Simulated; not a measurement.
# C2H3AlF2: results and run times by method

C2H3AlF2 has 8 atoms, and is taken here as neutral and with spin multiplicity 1. A run at the r²SCAN-D4/def2-SVP level (89 basis functions) needed 1.7 s, on 1 thread of an Intel Xeon 6975P-C (Granite Rapids).

Neighbour distances include: Al–F 1.65 to 1.73 Å, Al–C 2.04 Å, C–C 1.28 Å, Al–H 1.50 Å. Single points, computed with an electronic-structure code. Each run used 1 thread of an Intel Xeon 6975P-C (Granite Rapids).
- r²SCAN-D4 (def2-SVP, 89 functions; no search from other starts): 1.7 s; energy −519.70796 hartree, HOMO–LUMO gap 4.15 eV
- HF (STO-3G, 32 functions): 0.28 s; energy −511.58428 hartree

No cost ratio is given, since the runs differ in settings.

The r²SCAN-D4/def2-SVP run was launched with `dft run input.yaml --threads 1 --pin off --max-ram 2610MiB --events-out events.jsonl --progress --plain --runs-dir runs`.

Times are wall-clock times, each measured once on a host shared with other jobs, which makes it rough. The program was a development build of December 2026, and later builds may differ in speed. Unless noted, its times include a search for a lower state from other starts. The results hold for the settings shown, and need not be converged.
